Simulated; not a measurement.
# C3H4F2Se: results and run times by method

C3H4F2Se (SMILES FC(F)CC=[Se]) has 10 atoms, and is taken here as neutral and with spin multiplicity 1. A run at the CCSD(T)/def2-SVP level (122 basis functions) finished in 34 s, on 2 threads of an Arm Neoverse V2. Every run below took under a minute.

Neighbour distances: C–Se 1.76 Å, C–F 1.36 Å, C–C 1.50 to 1.52 Å, C–H 1.10 to 1.11 Å. Single points, computed with an electronic-structure code. Hardware for each run: 2 threads of an Arm Neoverse V2.

| Method | Basis | Energy (hartree) | Correlation energy (hartree) | Wall time | Notes |
| --- | --- | --- | --- | --- | --- |
| MP2 | def2-TZVPP (259 functions) | −2716.01058 | −1.25699 | 11 s | 14 frozen orbitals |
| CCSD(T) | def2-SVP (122 functions) | −2715.14556 | −1.06933 | 34 s | 14 frozen orbitals |

No ratio is drawn from the two times, since the runs differ in settings.

Another geometry was used too. Neighbour distances: C–Se 1.75 Å, C–F 1.35 Å, C–C 1.49 to 1.53 Å, C–H 1.09 to 1.10 Å. Single point, computed with an electronic-structure code. Settings: def2-SVP (122 functions); no search from other starts. r²SCAN-D4 took 3.0 s on 2 threads of an Arm Neoverse V2. Result: energy −2717.24134 hartree.

The CCSD(T)/def2-SVP run was launched with `dft run input.yaml --threads 2 --pin off --max-ram 4350MiB --events-out events.jsonl --progress --plain --runs-dir runs`.

Each time is the wall time of a single run on a host shared with other jobs, which makes it rough. The times of the program are those of a development build of December 2026. Unless noted, its times include a search for a lower state from other starts. The results hold for the settings shown, and need not be converged.
